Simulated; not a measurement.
# How long does CCSD(T) take for C5H7BGeO?

C5H7BGeO (SMILES O=CC1=CC=[C]([GeH3])B1) has 15 atoms, and is taken here as neutral and with spin multiplicity 1. A run at the CCSD(T)/def2-SVP level (165 basis functions) needed 3.3 min, on 2 threads of an Arm Neoverse V1. Every run below took under five minutes.

Neighbour distances include: Ge–C 1.93 Å, C–O 1.22 Å, C–C 1.36 to 1.50 Å, B–C 1.59 to 1.60 Å. Single points, run with an electronic-structure code. Hardware for each run: 2 threads of an Arm Neoverse V1.
- MP2 (def2-TZVPP, 363 functions; 16 frozen orbitals): 38 s; energy −2369.72305 hartree, correlation energy −1.35175 hartree
- CCSD(T) (def2-SVP, 165 functions; 16 frozen orbitals): 3.3 min; energy −2369.00535 hartree, correlation energy −1.22532 hartree

No ratio is drawn from the two times, since the runs differ in settings.

Another geometry was used too. Neighbour distances include: Ge–C 1.94 Å, C–O 1.21 Å, C–C 1.35 to 1.47 Å, B–C 1.58 Å. Single point, run with an electronic-structure code. Settings: def2-SVP (165 functions); no search from other starts. r²SCAN-D4 took 6.3 s on 2 threads of an Arm Neoverse V1. Result: energy −2371.08290 hartree, HOMO–LUMO gap 1.37 eV.

The CCSD(T)/def2-SVP run was launched with `dft run input.yaml --threads 2 --pin off --max-ram 5220MiB --events-out events.jsonl --progress --plain --runs-dir runs`.

Each time is the wall time of a single run on a host shared with other jobs, which makes it rough. The times of the program are those of a development build of December 2026. Unless noted, its times include a search for a lower state from other starts. The results hold for the settings shown, and need not be converged.
